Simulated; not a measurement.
# What PBEsol and r²SCAN cost for PtP

The system is a crystal of composition PtP. A relaxation of cell and atoms at the r²SCAN level (4 atoms, 12×12×8 k mesh) finished in 35 s, on 1 thread of an AMD EPYC 9R45 (Zen 5).

Starting cell: 4 atoms, space group P6_3/mmc, edges of 3.849, 3.849 and 5.080 Å, angles of 90°, 90° and 120°, 16.30 Å³ per atom. Relaxation of cell and atoms, run with an electronic-structure code. Settings: plane waves to 500 eV with PAW; a 12×12×8 k mesh; no spin polarisation. r²SCAN took 35 s on 1 thread of an AMD EPYC 9R45 (Zen 5). Result: relaxed volume 15.76 Å³/atom, no gap.

Starting cell: 4 atoms, space group P6_3/mmc, edges of 3.641, 3.641 and 5.422 Å, angles of 90°, 90° and 120°, 15.56 Å³ per atom. Relaxation of cell and atoms, computed with an electronic-structure code. Further output: fields on a grid. Settings: plane waves to 420 eV with PAW; a 12×12×8 k mesh; no spin polarisation. PBEsol took 32 s on 1 thread of an Intel Xeon Platinum 8488C (Sapphire Rapids). Result: relaxed volume 15.52 Å³/atom, no gap.

The r²SCAN run was launched with `dft run input.yaml --threads 1 --pin off --max-ram 2560MiB --backend cpu --events-out ev --progress --plain --runs-dir out`.

Each time is the wall time of a single run on a host shared with other jobs, which makes it rough. The times of the program are those of a development build of December 2026. The results hold for the settings shown, and need not be converged.
